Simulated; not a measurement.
# How long does PBE0 take for Ru3H?

Ru3H has 4 atoms, and is taken here with a charge of +1 and with spin multiplicity 3, which need not be its ground state. A run at the PBE0-D4/def2-TZVP level (126 basis functions) took 14 s, on 4 threads of an Arm Neoverse V2. Every run below took under a minute.

Neighbour distances: Ru–Ru 2.22 to 2.59 Å, Ru–H 1.56 Å. Single points, run with an electronic-structure code. Settings: def2-TZVP (126 functions); unrestricted; no search from other starts; core potential. Each run used 4 threads of an Arm Neoverse V2.

| Method | Energy (hartree) | Wall time | Notes |
| --- | --- | --- | --- |
| PBE-D4 | −285.07313 | 6.0 s | started from an earlier run |
| r²SCAN-D4 | −285.09441 | 16 s | started from an earlier run |
| PBE0-D4 | −284.91090 | 14 s |  |

No ratio to PBE-D4 is drawn for r²SCAN-D4 or PBE0-D4, because of different settings or a start from an earlier run. ⟨S²⟩ of the unrestricted determinant reaches 4.37, against 2.00 for a pure spin state.

The PBE0-D4 run was launched with `dft run in.yaml --threads 4 --pin off --events-out ev --progress --plain --max-ram 3916MiB`.

Each time is the wall time of a single run on a shared host, where other jobs can slow it. The times of the program are those of a development build of December 2026. Results belong to these settings; their convergence is not shown here.
